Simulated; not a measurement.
# Timings for GeBr2: PBE, CCSD(T) and more

GeBr2 has 3 atoms, and is taken here with a charge of −1 and with spin multiplicity 4, which need not be its ground state. A run at the CCSD(T)/def2-SVPD level (120 basis functions) took 33 s, on 4 threads of an Intel Xeon at 2.5 GHz, building on an earlier run. Every run below took under a minute.

Neighbour distances: Ge–Br 2.57 Å. Single points, run with an electronic-structure code. Settings: unrestricted; no search from other starts. Hardware for each run: 4 threads of an Intel Xeon at 2.5 GHz.

| Method | Basis | Energy (hartree) | Correlation energy (hartree) | Wall time | Notes |
| --- | --- | --- | --- | --- | --- |
| PBE-D4 | def2-TZVPD (168 functions) | −7224.29645 | – | 4.6 s | started from an earlier run |
| B97M-V | def2-TZVPD (168 functions) | −7224.05254 | – | 16 s | started from an earlier run |
| r²SCAN-D4 | def2-TZVPD (168 functions) | −7225.34410 | – | 9.6 s | started from an earlier run |
| HF | STO-3G (54 functions) | −7140.97681 | – | 0.81 s |  |
| BHLYP-D4 | def2-TZVPD (168 functions) | −7225.34370 | – | 9.5 s | started from an earlier run |
| CAM-B3LYP-D4 | def2-TZVPD (168 functions) | −7225.74649 | – | 11 s | started from an earlier run |
| PBE0-D4 | def2-TZVPD (168 functions) | −7224.52469 | – | 9.1 s | started from an earlier run |
| MP2 | def2-TZVPD (168 functions) | −7221.03098 | −0.75391 | 10 s | 27 frozen orbitals; started from an earlier run |
| RPA@PBE | def2-TZVPD (168 functions) | −7221.35886 | −1.14405 | 7.5 s | 27 frozen orbitals; started from an earlier run |
| CCSD(T) | def2-SVPD (120 functions) | −7220.07425 | −0.68481 | 33 s | 27 frozen orbitals; started from an earlier run |

No ratio to PBE-D4/def2-TZVPD is drawn for the higher levels, because of different settings or a start from an earlier run. The highest filled level lies above zero in at least one run, where the extra charge is then held only by the finite basis.

The CCSD(T)/def2-SVPD run was launched with `dft run in.yaml --threads 4 --pin off --events-out ev --progress --plain --max-ram 3916MiB`.

Times are wall-clock times, each measured once on a host shared with other jobs, which makes it rough. The times of the program are those of a development build of December 2026. Results belong to these settings; their convergence is not shown here.
